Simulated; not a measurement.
# How long does r²SCAN take for NaBiSe2?

The system is a crystal of composition NaBiSe2. A relaxation of cell and atoms at the r²SCAN level (4 atoms, 9×9×9 k mesh) needed 3.1 min, on 1 thread of an Arm Neoverse V1. Every run below took under five minutes.

Starting cell: 4 atoms, space group R-3m, edges of 7.454 Å, angles of 32.7°, 26.87 Å³ per atom. Relaxations of cell and atoms, computed with an electronic-structure code. Settings: no spin polarisation. Hardware for each run: 1 thread of an Arm Neoverse V1.

| Method | Basis | k mesh | Relaxed volume (Å³/atom) | Gap (eV) | Wall time |
| --- | --- | --- | --- | --- | --- |
| PBE | PAW, 420 eV | 12×12×12 | 27.61 | 1.08 | 3.4 min |
| r²SCAN | PAW, 500 eV | 9×9×9 | 26.91 | 1.48 | 3.1 min |

No ratio is drawn from the two times, since the runs differ in settings.

The r²SCAN run was launched with `dft run input.yaml --threads 1 --pin off --max-ram 2560MiB --backend cpu --events-out ev --progress --plain --runs-dir out`.

Times are wall-clock times, each measured once on a host shared with other jobs, which makes it rough. The program was a development build of December 2026, and later builds may differ in speed. Gaps are read on the k mesh, which can miss the band edges. The results hold for the settings shown, and need not be converged.
